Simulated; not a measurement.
# How long does CCSD(T) take for Si3O5?

Si3O5 has 8 atoms, and is taken here with a charge of +1 and with spin multiplicity 2. A run at the CCSD(T)/def2-SVP level (124 basis functions) needed 65 s, on 4 threads of an Arm Neoverse V2, building on an earlier run.

Neighbour distances: Si–O 1.54 to 1.71 Å. Single points, run with an electronic-structure code. Settings: unrestricted; no search from other starts. Each one ran with 4 threads of an Arm Neoverse V2.

| Method | Basis | Energy (hartree) | Correlation energy (hartree) | Wall time | Notes |
| --- | --- | --- | --- | --- | --- |
| PBE-D4 | def2-TZVP (266 functions) | −1243.90634 | – | 7.0 s | started from an earlier run |
| HSE06-D4 | def2-TZVP (266 functions) | −1243.89741 | – | 16 s | started from an earlier run |
| PBE0-D4 | def2-TZVP (266 functions) | −1243.92977 | – | 21 s |  |
| CCSD(T) | def2-SVP (124 functions) | −1241.57312 | −1.19157 | 65 s | 20 frozen orbitals; started from an earlier run |

No ratio to PBE-D4/def2-TZVP is drawn for HSE06-D4/def2-TZVP, PBE0-D4/def2-TZVP or CCSD(T)/def2-SVP, because of different settings or a start from an earlier run.

The CCSD(T)/def2-SVP run was launched with `dft run in.yaml --threads 4 --pin off --events-out ev --progress --plain --max-ram 4787MiB`.

Each time is the wall time of a single run on a shared host, where other jobs can slow it. The times of the program are those of a development build of December 2026. Results belong to these settings; their convergence is not shown here.
